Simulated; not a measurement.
# BPNH7 at 2 levels of theory: results, times and hardware

BPNH7 has 10 atoms, and is taken here as neutral and with spin multiplicity 1. A geometry optimisation at the B3LYP-D4/def2-SVP level (81 basis functions) finished in 65 s, on 1 thread of an Intel Xeon Platinum 8375C (Ice Lake). Every run below took under five minutes.

Neighbour distances at the start include: B–P 1.92 Å, B–N 1.40 Å, P–H 1.43 Å, N–H 1.01 to 1.02 Å. No bond of normal length joins BPNH5 and H2, which come within 1.90 Å. Geometry optimisation, run with an electronic-structure code. Settings: def2-SVP (81 functions). B3LYP-D4 took 65 s on 1 thread of an Intel Xeon Platinum 8375C (Ice Lake). Result: energy −425.03940 hartree, dipole 2.83 D.

Neighbour distances at the start include: B–P 1.92 Å, B–N 1.40 Å, P–H 1.42 to 1.43 Å, N–H 1.01 Å. No bond of normal length joins BPNH5 and H2, which come within 1.90 Å. Geometry optimisation, run with an electronic-structure code. Settings: 6-31G* (63 functions). r²SCAN-D4 took 68 s on 1 thread of an Arm Neoverse V2. Result: energy −425.05961 hartree, dipole 2.83 D.

The B3LYP-D4/def2-SVP run was launched with `dft run input.yaml --threads 1 --pin off --max-ram 2048MiB --backend cpu --events-out ev --progress --plain --runs-dir out`.

Each time is the wall time of a single run on a host shared with other jobs, which makes it rough. The times of the program are those of a development build of December 2026. Unless noted, its times include a search for a lower state from other starts. Results belong to these settings; their convergence is not shown here.
